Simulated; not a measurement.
How long does HSE06 take for Ca33F63?

The system is a supercell of composition Ca33F63. A run at the HSE06 level (96 atoms, 1×1×1 shifted k mesh) finished in 1.9 min, on one NVIDIA GB300 GPU and 8 threads of an Arm Neoverse V2. Every run below took under five minutes.

Cell: 96 atoms, edges of 10.843 Å, angles of 90°, 13.28 Å³ per atom. Single point with forces, populations and analysis of states, run with an electronic-structure code. Settings: plane waves to 420 eV with PAW; a 1×1×1 shifted k mesh; spin-polarised; symmetry off. HSE06 took 1.9 min on one NVIDIA GB300 GPU and 8 threads of an Arm Neoverse V2. Result: gap 1.32 eV, largest force 0.286 eV/Å, net moment 1.00 μB.

Starting cell: 96 atoms, edges of 10.843 Å, angles of 90°, 13.28 Å³ per atom. Its atoms' positions may differ from those above. Relaxation of the atoms, run with an electronic-structure code. Further output: populations. Settings: plane waves to 420 eV with PAW; a 1×1×1 shifted k mesh; spin-polarised; symmetry off. PBEsol took 52 s on one NVIDIA GB300 GPU and 8 threads of an Arm Neoverse V2. Result: gap 0.48 eV, net moment 1.00 μB.

The HSE06 run was launched with:
    dft run in.yaml --threads 8 --pin off --max-ram 118750MiB --runs-dir r --events-out ev --progress --plain --backend cuda --devices 0,

Each time is the wall time of a single run on a shared host, where other jobs can slow it. Other jobs may have used the GPU too. The times of the program are those of a development build of December 2026. With spin, its times can include a search for a lower state. Gaps lie between the cell's highest filled and lowest empty level on the k mesh. Some runs may not have reached the lowest state. The results hold for the settings shown, and need not be converged.
